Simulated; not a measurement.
# NaCd35S35 at 3 levels of theory: results, times and hardware

The system is a supercell of composition NaCd35S35. A run at the HSE06 level (71 atoms, 1×1×1 shifted k mesh) took 88 s, on one NVIDIA H100 GPU and 4 threads of an AMD EPYC 7R13 (Zen 3), building on an earlier run.

Cell: 71 atoms, edges of 12.492, 12.492 and 13.535 Å, angles of 90°, 90° and 120°, 25.76 Å³ per atom. Single points with forces, computed with an electronic-structure code. Settings: spin-polarised; total moment held. Hardware for each run: one NVIDIA H100 GPU and 4 threads of an AMD EPYC 7R13 (Zen 3).
- PBE (plane waves to 420 eV with PAW (an earlier set); 2×2×2 shifted mesh; started from an earlier run; also populations, field gradients and analysis of states): 36 s; gap 0.32 eV, largest force 0.032 eV/Å, net moment 1.00 μB
- r²SCAN (plane waves to 500 eV with PAW (an earlier set); 1×1×1 shifted mesh): 5.1 s; gap 0.78 eV, largest force 0.072 eV/Å, net moment 1.00 μB
- HSE06 (plane waves to 420 eV with PAW (an earlier set); 1×1×1 shifted mesh; started from an earlier run; also populations, field gradients and analysis of states): 88 s; largest force 0.135 eV/Å

No ratio to PBE is drawn for r²SCAN or HSE06, since the runs differ in settings. At one k point in this cell, the results of HSE06 may be off.

Times are wall-clock times, each measured once on a shared host, where other jobs can slow it. Other jobs may have used the GPU too. The times of the program are those of a development build of December 2026. With spin, its times can include a search for a lower state. Gaps lie between the cell's highest filled and lowest empty level on the k mesh. Results belong to these settings; their convergence is not shown here.
